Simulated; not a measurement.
# Timings for Si64C63N: r²SCAN and HSE06

The system is a supercell of composition Si64C63N with a charge of +1 per cell. A run at the HSE06 level (128 atoms, 1×1×1 shifted k mesh) took 27 s, on one NVIDIA GB200 GPU and 8 threads of an Arm Neoverse V2. Every run below took under a minute.

Cell: 128 atoms, edges of 12.323 Å, angles of 60°, 10.34 Å³ per atom. Single points with forces, populations and analysis of states, run with an electronic-structure code. Settings: a 1×1×1 shifted k mesh; no spin polarisation; symmetry off. Hardware for each run: one NVIDIA GB200 GPU and 8 threads of an Arm Neoverse V2.

| Method | Basis | Gap (eV) | Largest force (eV/Å) | Wall time |
| --- | --- | --- | --- | --- |
| r²SCAN | PAW, 500 eV | 1.98 | 0.046 | 4.9 s |
| HSE06 | PAW, 420 eV | 2.54 | 0.024 | 27 s |

No cost ratio is given, since the runs differ in settings.

The HSE06 run was launched with `dft run in.yaml --threads 8 --pin off --max-ram 118750MiB --runs-dir r --events-out ev --progress --plain --backend cuda --devices 0, --max-vram 170GiB`.

Times are wall-clock times, each measured once on a shared host, where other jobs can slow it. Other jobs may have used the GPU too. The times of the program are those of a development build of December 2026. Gaps lie between the cell's highest filled and lowest empty level on the k mesh. Results belong to these settings; their convergence is not shown here.
